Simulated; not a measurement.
# How long does r²SCAN take for C3H7BF2Si?

C3H7BF2Si (SMILES C=CC[SiH2]B(F)F) has 14 atoms, and is taken here as neutral and with spin multiplicity 1. A run at the r²SCAN-D4/def2-SVP level (137 basis functions) finished in 1.4 s, on 4 threads of an Arm Neoverse V2.

Neighbour distances include: Si–C 1.92 Å, B–Si 1.98 Å, B–F 1.32 Å, C–C 1.32 to 1.49 Å. Single points, run with an electronic-structure code. Each run used 4 threads of an Arm Neoverse V2.
- r²SCAN-D4 (def2-SVP, 137 functions; no search from other starts): 1.4 s; energy −632.09420 hartree
- HF (STO-3G, 46 functions): 0.14 s; energy −622.43532 hartree

No cost ratio is given, since the runs differ in settings.

The r²SCAN-D4/def2-SVP run was launched with `dft run input.yaml --threads 4 --pin off --max-ram 7830MiB --events-out events.jsonl --progress --plain --runs-dir runs`.

Each time is the wall time of a single run on a shared host, where other jobs can slow it. The times of the program are those of a development build of December 2026. Unless noted, its times include a search for a lower state from other starts. Results belong to these settings; their convergence is not shown here.
